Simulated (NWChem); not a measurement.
Timings for C2HO3: HF and B3LYP

C2HO3 (SMILES O=[C]OC=O) has 6 atoms, and is taken here as neutral and with spin multiplicity 2. A run at the B3LYP/6-31G* level (77 basis functions) took 44 s in NWChem, on 1 thread of an Intel Xeon Platinum 8488C (Sapphire Rapids).

Neighbour distances: C–O 1.18 to 1.39 Å, C–H 1.10 Å. Single points with forces, computed with NWChem 7.3.0. Settings: unrestricted. Each run used 1 thread of an Intel Xeon Platinum 8488C (Sapphire Rapids).

Method  Basis                  Energy (hartree)  Dipole (D)  Wall time  Notes
HF      3-21G (47 functions)   −299.15714        3.51        3.6 s
B3LYP   6-31G* (77 functions)  −302.40894        2.90        44 s       Cartesian functions

No cost ratio is given, since the runs differ in settings.

The B3LYP/6-31G* run was launched with:
    nwchem c2ho3.nw > c2ho3.out

Each time is the wall time of a single run on a shared host, where other jobs can slow it. Results belong to these settings; their convergence is not shown here.
